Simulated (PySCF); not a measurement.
# B2H3Cl2: results and run times by method

B2H3Cl2 (SMILES [BH3-]B(Cl)Cl) has 7 atoms, and is taken here with a charge of −1 and with spin multiplicity 1. An NMR calculation at the LC-ωPBE/pcSseg-1 level (97 basis functions) finished in 6.7 s in PySCF, on 1 thread of an Arm Neoverse V1. Every run below took under ten seconds.

Neighbour distances: B–Cl 1.77 Å, B–B 1.68 Å, B–H 1.22 Å. NMR calculations, run with PySCF 2.14.0 (with in-house routines). Settings: density fitting. Hardware for each run: 1 thread of an Arm Neoverse V1.
- OPBE (pcSseg-1, 97 functions; also field gradients and a triplet excitation): 7.1 s; mean H shielding 31.16 ppm, HOMO–LUMO gap 4.24 eV
- LC-ωPBE (pcSseg-1, 97 functions): 6.7 s; mean H shielding 31.55 ppm, HOMO–LUMO gap 11.35 eV
- mPW1PW91 (pcseg-1, 79 functions): 2.7 s; mean H shielding 31.38 ppm, HOMO–LUMO gap 6.36 eV

No ratio to OPBE/pcSseg-1 is drawn for LC-ωPBE/pcSseg-1 or mPW1PW91/pcseg-1, since the runs differ in settings.

Times are wall-clock times, each measured once on a shared host, where other jobs can slow it. The results hold for the settings shown, and need not be converged.
